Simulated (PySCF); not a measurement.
How long does PBE0 take for C8H11P?

C8H11P (SMILES C=Cc1c[pH]c(C)c1C) has 20 atoms, and is taken here as neutral and with spin multiplicity 1. An NMR calculation at the PBE0/pcSseg-1 level (215 basis functions) needed 52 s in PySCF, on 1 thread of an Arm Neoverse V1. Every run below took under a minute.

Neighbour distances: C–P 1.79 to 1.81 Å, C–C 1.34 to 1.50 Å, P–H 1.43 Å, C–H 1.09 to 1.10 Å. NMR calculations, run with PySCF 2.14.0 (with in-house routines). Settings: pcSseg-1 (215 functions); density fitting. Each run used 1 thread of an Arm Neoverse V1.

Method  Mean C shielding (ppm)  Mean H shielding (ppm)  HOMO–LUMO gap (eV)  Wall time  Notes
PBE0    74.7                    27.30                   4.87                52 s       continuum solvent, cyclohexane; also field gradients and a triplet excitation
WP04    62.1                    27.90                   3.96                44 s

No cost ratio is given, since the runs differ in settings.

Times are wall-clock times, each measured once on a shared host, where other jobs can slow it. The results hold for the settings shown, and need not be converged.
